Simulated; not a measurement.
YPb2: results and run times by method

The system is a crystal of composition YPb2. A relaxation of cell and atoms at the r²SCAN level (6 atoms, 4×4×4 k mesh) finished in 36 s, on 1 thread of a virtual AMD Turin (Zen 5).

Starting cell: 6 atoms, space group Fd-3m, edges of 6.188 Å, angles of 60°, 27.92 Å³ per atom. Relaxations of cell and atoms, run with an electronic-structure code. Settings: a 4×4×4 k mesh; no spin polarisation.

Method  Basis        Relaxed volume (Å³/atom)  Gap (eV)  Wall time  Hardware
PBE     PAW, 420 eV  31.64                     none      17 s       1 thread, Arm Neoverse V2
r²SCAN  PAW, 500 eV  31.04                     none      36 s       1 thread, virtual AMD Turin (Zen 5)

No cost ratio is given, since the runs differ in hardware and settings.

The r²SCAN run was launched with:
    dft run input.yaml --threads 1 --pin off --max-ram 3072MiB --backend cpu --events-out ev --progress --plain --runs-dir out

Each time is the wall time of a single run on a host shared with other jobs, which makes it rough. The program was a development build of December 2026, and later builds may differ in speed. Results belong to these settings; their convergence is not shown here.
